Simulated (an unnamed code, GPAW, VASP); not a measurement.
# B at 8 levels of theory: results, times and hardware

The system is a crystal of composition B. A relaxation of cell and atoms at the B3LYP level (1 atom, 6×6×8 k mesh) needed 5.7 min in the unnamed code, on one NVIDIA H100 GPU and 2 threads of an AMD EPYC 7R13 (Zen 3).

Starting cell: 1 atom, space group P4/mmm, edges of 2.346, 2.346 and 1.586 Å, angles of 90°, 8.73 Å³ per atom. Relaxations of cell and atoms, run with the unnamed code. Settings: no spin polarisation.

| Method | Basis | k mesh | Relaxed volume (Å³/atom) | Gap (eV) | Wall time | Hardware | Notes |
| --- | --- | --- | --- | --- | --- | --- | --- |
| PBEsol | PAW, 420 eV | 11×11×16 | 8.35 | none | 1.4 s | 2 threads, AMD EPYC 9R45 (Zen 5) |  |
| revPBE | PAW, 420 eV | 11×11×16 | 8.80 | none | 0.90 s | 2 threads, AMD EPYC 9R45 (Zen 5) |  |
| r²SCAN | PAW, 500 eV | 11×11×16 | 8.82 | none | 1.5 s | 2 threads, AMD EPYC 9R45 (Zen 5) |  |
| B3LYP | PAW, 420 eV | 6×6×8 | 9.79 | none | 5.7 min | 1 × NVIDIA H100 + 2 threads, AMD EPYC 7R13 (Zen 3) |  |
| HSE06 | PAW, 420 eV | 6×6×8 | 8.86 | none | 64 s | 1 × NVIDIA H100 + 2 threads, AMD EPYC 7R13 (Zen 3) | also fields on a grid |
| PBE0 | PAW, 420 eV | 6×6×8 | 8.65 | none | 70 s | 1 × NVIDIA H100 + 2 threads, AMD EPYC 7R13 (Zen 3) | also fields on a grid |

No ratio to PBEsol is drawn for the higher levels, since the runs differ in hardware or settings.

The starting cell is the same as at the start above. Relaxations of cell and atoms, computed with VASP 6.6.1. Settings: plane waves to 600 eV with PAW (B); no spin polarisation.

| Method | k mesh | Relaxed volume (Å³/atom) | Gap (eV) | Hardware |
| --- | --- | --- | --- | --- |
| PBE | 11×11×16 | 8.63 | none | 1 MPI rank, AMD EPYC 7R13 (Zen 3) |
| r²SCAN | 11×11×16 | 8.86 | none | 1 MPI rank, AMD EPYC 9R45 (Zen 5) |
| PBE0 | 6×6×8 | 8.61 | none | 1 MPI rank, Intel Xeon Platinum 8488C (Sapphire Rapids) |

The cell relaxes to 8.86 Å³ per atom with r²SCAN, against 8.63 with PBE.

The cell is the same as at the start above. Single points with stress, run with GPAW 26.7.0. Settings: plane waves to 800 eV with PAW; an 11×11×16 k mesh; no spin polarisation.

| Method | Gap (eV) | Pressure (GPa) | Hardware |
| --- | --- | --- | --- |
| PBE | none | −0.6 | 1 thread, Arm Neoverse V1 |
| SCAN | none | −3.0 | 1 thread, Arm Neoverse V2 |

The SCAN run was launched with `OMP_NUM_THREADS=1 python run.py`.

Times are wall-clock times, each measured once on a shared host, where other jobs can slow it. Other jobs may have used the GPU too. The times of the unnamed code are those of a development build of December 2026. The 6×6×8 mesh is coarse, and a denser one would cost more. Results belong to these settings; their convergence is not shown here.
